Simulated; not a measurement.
# The cost of calculations on C2H4Si

C2H4Si has 7 atoms, and is taken here with a charge of +1 and with spin multiplicity 2. A run at the r²SCAN-D4/def2-SVP level (66 basis functions) took 9.9 s, on 1 thread of an AMD EPYC (Zen 3).

Neighbour distances: C–C 1.27 Å, Si–H 1.49 Å, C–H 1.06 to 1.09 Å. No bond of normal length joins C2H3 and SiH, which come within 2.86 Å. Single points, run with an electronic-structure code. Settings: unrestricted. Each one ran with 1 thread of an AMD EPYC (Zen 3).

| Method | Basis | Energy (hartree) | Wall time | Notes |
| --- | --- | --- | --- | --- |
| r²SCAN-D4 | def2-SVP (66 functions) | −367.37156 | 9.9 s | no search from other starts |
| HF | STO-3G (23 functions) | −362.31709 | 1.3 s |  |

No ratio is drawn from the two times, since the runs differ in settings. ⟨S²⟩ of the unrestricted determinant reaches 1.05, against 0.75 for a pure spin state.

The r²SCAN-D4/def2-SVP run was launched with `dft run input.yaml --threads 1 --pin off --max-ram 2610MiB --events-out events.jsonl --progress --plain --runs-dir runs`.

Times are wall-clock times, each measured once on a host shared with other jobs, which makes it rough. The program was a development build of December 2026, and later builds may differ in speed. Unless noted, its times include a search for a lower state from other starts. The results hold for the settings shown, and need not be converged.
